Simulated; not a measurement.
# Timings for C2H4OS: BHLYP and r²SCAN0

C2H4OS has 8 atoms, and is taken here with a charge of +1 and with spin multiplicity 2. A run at the r²SCAN0-D3(BJ)/aug-cc-pVDZ level (132 basis functions) finished in 6.0 s, on 2 threads of an Intel Xeon Platinum 8581C (Emerald Rapids). Every run below took under ten seconds.

Neighbour distances: C–S 1.83 Å, C–O 1.42 Å, C–H 1.09 Å. Single points, run with an electronic-structure code. Settings: unrestricted. Each run used 2 threads of an Intel Xeon Platinum 8581C (Emerald Rapids).

| Method | Basis | Energy (hartree) | Wall time |
| --- | --- | --- | --- |
| BHLYP | def2-SVP (80 functions) | −551.30986 | 1.4 s |
| r²SCAN0-D3(BJ) | aug-cc-pVDZ (132 functions) | −551.54102 | 6.0 s |

No ratio is drawn from the two times, since the runs differ in settings.

The r²SCAN0-D3(BJ)/aug-cc-pVDZ run was launched with `dft run in.yaml --threads 2 --pin off --events-out ev --progress --plain --max-ram 4352MiB`.

Times are wall-clock times, each measured once on a shared host, where other jobs can slow it. The times of the program are those of a development build of December 2026. Unless noted, its times include a search for a lower state from other starts. Results belong to these settings; their convergence is not shown here.
